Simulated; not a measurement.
# CH3AlGeSi at 2 levels of theory: results, times and hardware

CH3AlGeSi has 7 atoms, and is taken here as neutral and with spin multiplicity 1. A run at the r²SCAN-D4/def2-SVP level (97 basis functions) took 5.1 s, on 1 thread of an Intel Xeon at 2.5 GHz (Skylake/Cascade Lake).

Neighbour distances include: Ge–Si 2.52 Å, Al–Ge 2.63 Å, Ge–C 1.96 Å, Al–Si 2.51 Å. Single points, run with an electronic-structure code. Hardware for each run: 1 thread of an Intel Xeon at 2.5 GHz (Skylake/Cascade Lake).

| Method | Basis | Energy (hartree) | HOMO–LUMO gap (eV) | Wall time | Notes |
| --- | --- | --- | --- | --- | --- |
| r²SCAN-D4 | def2-SVP (97 functions) | −2648.19397 | 1.12 | 5.1 s | no search from other starts |
| HF | STO-3G (44 functions) | −2615.35283 | – | 1.3 s |  |

No cost ratio is given, since the runs differ in settings.

The r²SCAN-D4/def2-SVP run was launched with `dft run input.yaml --threads 1 --pin off --max-ram 2610MiB --events-out events.jsonl --progress --plain --runs-dir runs`.

Times are wall-clock times, each measured once on a host shared with other jobs, which makes it rough. The times of the program are those of a development build of December 2026. Unless noted, its times include a search for a lower state from other starts. Results belong to these settings; their convergence is not shown here.
